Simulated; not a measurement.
# The cost of calculations on C6H6F2

C6H6F2 (SMILES C=C1CC(F)=CC1F) has 14 atoms, and is taken here as neutral and with spin multiplicity 1. A run at the CCSD(T)/def2-SVP level (142 basis functions) took 33 s, on 4 threads of an Arm Neoverse V1. Every run below took under a minute.

Neighbour distances: C–F 1.33 to 1.40 Å, C–C 1.33 to 1.53 Å, C–H 1.09 to 1.11 Å. Single points, computed with an electronic-structure code. Hardware for each run: 4 threads of an Arm Neoverse V1.
- PBE0 (def2-SVPD, 214 functions; also forces): 5.4 s; energy −431.12676 hartree, HOMO–LUMO gap 7.04 eV, dipole 1.96 D
- MP2 (def2-TZVPP, 332 functions; 8 frozen orbitals): 9.6 s; energy −431.14950 hartree, correlation energy −1.44755 hartree
- CCSD(T) (def2-SVP, 142 functions; 8 frozen orbitals): 33 s; energy −430.44047 hartree, correlation energy −1.24438 hartree

No ratio to PBE0/def2-SVPD is drawn for MP2/def2-TZVPP or CCSD(T)/def2-SVP, since the runs differ in settings.

Another geometry was used too. Neighbour distances: C–F 1.34 to 1.39 Å, C–C 1.32 to 1.52 Å, C–H 1.07 to 1.10 Å. Single point, computed with an electronic-structure code. Settings: def2-SVP (142 functions); no search from other starts. r²SCAN-D4 took 1.8 s on 4 threads of an Arm Neoverse V1. Result: energy −431.33467 hartree.

The CCSD(T)/def2-SVP run was launched with `dft run input.yaml --threads 4 --pin off --max-ram 7830MiB --events-out events.jsonl --progress --plain --runs-dir runs`.

Times are wall-clock times, each measured once on a host shared with other jobs, which makes it rough. The times of the program are those of a development build of December 2026. Unless noted, its times include a search for a lower state from other starts. The results hold for the settings shown, and need not be converged.
